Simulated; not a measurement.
The cost of calculations on CH2MgP

CH2MgP (SMILES [MgH2-][C]#P) has 5 atoms, and is taken here with a charge of −1 and with spin multiplicity 3, which need not be its ground state. A run at the PBE0/def2-TZVPD level (133 basis functions) took 87 s, on 1 thread of an Intel Xeon at 2.5 GHz (Skylake/Cascade Lake).

Neighbour distances: C–P 1.57 Å, Mg–C 2.17 Å, Mg–H 1.78 Å. Single point, computed with an electronic-structure code. Settings: def2-TZVPD (133 functions); unrestricted. PBE0 took 87 s on 1 thread of an Intel Xeon at 2.5 GHz (Skylake/Cascade Lake). Result: energy −580.32709 hartree.

Another geometry was used too. Neighbour distances: C–P 1.57 Å, Mg–C 2.19 Å, Mg–H 1.71 Å. Single point, run with an electronic-structure code. Settings: def2-SVPD (81 functions); unrestricted; no search from other starts. r²SCAN-D4 took 14 s on 1 thread of an Intel Xeon at 2.5 GHz (Skylake/Cascade Lake). Result: energy −580.30615 hartree.

The PBE0/def2-TZVPD run was launched with:
    dft run input.yaml --threads 1 --pin off --max-ram 2610MiB --events-out events.jsonl --progress --plain --runs-dir runs

Each time is the wall time of a single run on a host shared with other jobs, which makes it rough. The program was a development build of December 2026, and later builds may differ in speed. Unless noted, its times include a search for a lower state from other starts. The results hold for the settings shown, and need not be converged.
